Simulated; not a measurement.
# RbBH4 at 2 levels of theory: results, times and hardware

The system is a crystal of composition RbBH4. A run at the r²SCAN level (6 atoms, 6×6×6 k mesh) took 11 s, on 1 thread of an Arm Neoverse V2.

Cell: 6 atoms, space group P4mm, edges of 4.227, 4.227 and 5.208 Å, angles of 90°, 15.50 Å³ per atom. Single points with forces and stress, run with an electronic-structure code. Settings: a 6×6×6 k mesh; no spin polarisation. Each run used 1 thread of an Arm Neoverse V2.

| Method | Basis | Gap (eV) | Pressure (GPa) | Largest force (eV/Å) | Wall time | Notes |
| --- | --- | --- | --- | --- | --- | --- |
| PBE | PAW, 420 eV | 1.54 | 0.0 | 0.008 | 66 s | also bands on a path, DOS, Bader charges, populations and fields on a grid |
| r²SCAN | PAW, 500 eV | 1.83 | −0.6 | 0.099 | 11 s |  |

No cost ratio is given, since the runs differ in settings.

The r²SCAN run was launched with `dft run input.yaml --threads 1 --pin off --max-ram 2560MiB --backend cpu --events-out ev --progress --plain --runs-dir out`.

Times are wall-clock times, each measured once on a host shared with other jobs, which makes it rough. The program was a development build of December 2026, and later builds may differ in speed. Gaps are read on the k mesh, which can miss the band edges. The results hold for the settings shown, and need not be converged.
